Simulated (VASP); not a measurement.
# ZnSi2N at 2 levels of theory: results, times and hardware

The system is a crystal of composition ZnSi2N. A run at the r²SCAN level (4 atoms, 14×14×10 k mesh) finished in 8.4 min in VASP, with 1 MPI rank on an Intel Xeon.

Cell: 4 atoms, space group P4/mmm, edges of 3.338, 3.338 and 4.673 Å, angles of 90°, 13.02 Å³ per atom. Single points with forces, stress and fields on a grid, computed with VASP 6.6.1. Settings: a 14×14×10 k mesh; no spin polarisation.

| Method | Basis | Gap (eV) | Pressure (GPa) | Wall time | Hardware |
| --- | --- | --- | --- | --- | --- |
| PBE | PAW (N, Si, Zn), 600 eV | none | 0.2 | 2.4 min | 1 MPI rank, AMD EPYC (Zen 5) |
| r²SCAN | PAW (N, Si, Zn), 660 eV | none | −2.7 | 8.4 min | 1 MPI rank, Intel Xeon |

No cost ratio is given, since the runs differ in hardware and settings. The time of r²SCAN includes a first step with PBE, which took 2.3 min.

Each step of the r²SCAN run was launched with `mpirun -np 1 vasp_std > vasp.out`.

Times are wall-clock times, each measured once on a host shared with other jobs, which makes it rough. The results hold for the settings shown, and need not be converged.
